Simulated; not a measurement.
# CH7GeIn at 11 levels of theory: results, times and hardware

CH7GeIn has 10 atoms, and is taken here as neutral and with spin multiplicity 1. A run at the CCSD(T)/def2-TZVPP level (227 basis functions) finished in 2.9 min, on 4 threads of an Arm Neoverse V1. Every run below took under five minutes.

Neighbour distances: In–C 2.25 Å, Ge–H 1.53 to 1.55 Å, C–H 1.10 Å. No bond of normal length joins CH3In and GeH4, which come within 2.69 Å. Single points, computed with an electronic-structure code. Settings: core potential. Each run used 4 threads of an Arm Neoverse V1.

| Method | Basis | Energy (hartree) | Correlation energy (hartree) | HOMO–LUMO gap (eV) | Dipole (D) | Wall time | Notes |
| --- | --- | --- | --- | --- | --- | --- | --- |
| BLYP-D4 | def2-TZVPP (227 functions) | −2309.44067 | – | 2.24 | – | 2.4 s |  |
| revPBE-D4 | def2-TZVPP (227 functions) | −2309.34244 | – | 2.36 | – | 2.2 s |  |
| B97M-V | def2-TZVPP (227 functions) | −2309.06105 | – | 2.41 | – | 11 s |  |
| r²SCAN-D4 | def2-TZVPP (227 functions) | −2309.47385 | – | 2.71 | 0.54 | 5.5 s | also forces |
| BHLYP-D4 | def2-TZVPP (227 functions) | −2309.32480 | – | 5.32 | – | 3.5 s |  |
| HSE06-D4 | def2-TZVPP (227 functions) | −2309.12385 | – | 3.17 | – | 3.4 s |  |
| PBE0-D4 | def2-TZVPP (227 functions) | −2309.12840 | – | 3.91 | – | 3.2 s |  |
| PBE-QIDH | def2-TZVPP (227 functions) | −2308.58268 | – | – | – | 7.0 s | 14 frozen orbitals |
| MP2 | def2-QZVPP (438 functions) | −2307.75938 | −1.20551 | – | – | 23 s | 14 frozen orbitals |
| RPA@PBE | def2-TZVPP (227 functions) | −2307.63910 | −1.18815 | – | – | 6.5 s | 14 frozen orbitals |
| CCSD(T) | def2-TZVPP (227 functions) | −2307.30385 | −0.79593 | – | – | 2.9 min | 14 frozen orbitals |

On like hardware and at like settings, PBE-QIDH/def2-TZVPP took about 3.0 times as long as BLYP-D4/def2-TZVPP, RPA@PBE/def2-TZVPP about 2.8 times and CCSD(T)/def2-TZVPP about 73 times. No ratio to BLYP-D4/def2-TZVPP is drawn for r²SCAN-D4/def2-TZVPP or MP2/def2-QZVPP, since the runs differ in settings.

The CCSD(T)/def2-TZVPP run was launched with `dft run in.yaml --threads 4 --pin off --events-out ev --progress --plain --max-ram 10444MiB`.

Each time is the wall time of a single run on a host shared with other jobs, which makes it rough. The times of the program are those of a development build of December 2026. Unless noted, its times include a search for a lower state from other starts. Results belong to these settings; their convergence is not shown here.
